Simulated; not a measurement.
# ZrNb2N3 at 2 levels of theory: results, times and hardware

The system is a crystal of composition ZrNb2N3. A run at the r²SCAN level (12 atoms, 6×10×4 k mesh) needed 2.5 min, on 1 thread of an Intel Xeon 6975P-C (Granite Rapids).

Cell: 12 atoms, space group P2_1/m, edges of 5.490, 3.160 and 7.779 Å, angles of 90°, 90.9° and 90°, 11.24 Å³ per atom. Single points with forces, stress, bands on a path, DOS and populations, run with an electronic-structure code. Settings: a 6×10×4 k mesh; no spin polarisation. Hardware for each run: 1 thread of an Intel Xeon 6975P-C (Granite Rapids).
- PBE (plane waves to 420 eV with PAW; also fields on a grid): 89 s; no gap, pressure 0.0 GPa, largest force 0.004 eV/Å
- r²SCAN (plane waves to 500 eV with PAW): 2.5 min; no gap, pressure −2.0 GPa, largest force 0.271 eV/Å

No cost ratio is given, since the runs differ in settings.

The r²SCAN run was launched with `dft run input.yaml --threads 1 --pin off --max-ram 2560MiB --backend cpu --events-out ev --progress --plain --runs-dir out`.

Each time is the wall time of a single run on a host shared with other jobs, which makes it rough. The program was a development build of December 2026, and later builds may differ in speed. The results hold for the settings shown, and need not be converged.
